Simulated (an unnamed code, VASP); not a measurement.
# The cost of calculations on Li

The system is a crystal of composition Li. A run at the HSE06 level (2 atoms, 6×6×6 k mesh) finished in VASP, with 1 MPI rank on an Intel Xeon.

Starting cell: 3 atoms, space group R-3m, edges of 7.797 Å, angles of 22.9°, 21.06 Å³ per atom. Relaxations of cell and atoms, run with the unnamed code. Settings: no spin polarisation. Each run used 1 thread of an Arm Neoverse V1.
- PBE-D3(BJ) (plane waves to 420 eV with PAW; 15×15×15 mesh): 73 s; relaxed volume 18.27 Å³/atom, no gap
- r²SCAN (plane waves to 500 eV with PAW; 18×18×18 mesh; also fields on a grid): 2.5 min; relaxed volume 21.01 Å³/atom, no gap

No ratio is drawn from the two times, since the runs differ in settings.

Another cell: 2 atoms, space group R-3m, edges of 3.440 Å, angles of 90°, 20.35 Å³ per atom. Single point with forces, stress and fields on a grid, computed with VASP 6.6.1. Settings: plane waves to 650 eV with PAW (Li_sv); a 6×6×6 k mesh; no spin polarisation. HSE06 with 1 MPI rank on an Intel Xeon. Result: no gap, pressure 1.3 GPa, largest force 1.263 eV/Å.

The forces show that the atoms are well away from equilibrium. HSE06 includes a first step with PBE.

Each step of the HSE06 run was launched with `mpirun -np 1 vasp_std > vasp.out`.

Each time is the wall time of a single run on a shared host, where other jobs can slow it. The unnamed code was a development build of December 2026, and later builds may differ in speed. The results hold for the settings shown, and need not be converged.
